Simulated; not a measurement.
# Li6H5: results and run times by method

Li6H5 has 11 atoms, and is taken here with a charge of −1 and with spin multiplicity 3, which need not be its ground state. A run at the PBE0-D4/def2-TZVPD level (147 basis functions) took 7.5 s, on 4 threads of an Arm Neoverse V2. Every run below took under ten seconds.

Neighbour distances: Li–Li 2.47 to 2.86 Å, Li–H 1.81 to 1.98 Å. Single points, run with an electronic-structure code. Settings: def2-TZVPD (147 functions); unrestricted; no search from other starts. Hardware for each run: 4 threads of an Arm Neoverse V2.

| Method | Energy (hartree) | Wall time | Notes |
| --- | --- | --- | --- |
| PBE-D4 | −48.04735 | 5.5 s | started from an earlier run |
| r²SCAN-D4 | −48.15921 | 9.5 s | started from an earlier run |
| PBE0-D4 | −48.07811 | 7.5 s |  |

No ratio to PBE-D4 is drawn for r²SCAN-D4 or PBE0-D4, because of different settings or a start from an earlier run. The highest filled level lies above zero in at least one run, where the extra charge is then held only by the finite basis.

The PBE0-D4 run was launched with `dft run in.yaml --threads 4 --pin off --events-out ev --progress --plain --max-ram 3916MiB`.

Times are wall-clock times, each measured once on a shared host, where other jobs can slow it. The program was a development build of December 2026, and later builds may differ in speed. Results belong to these settings; their convergence is not shown here.
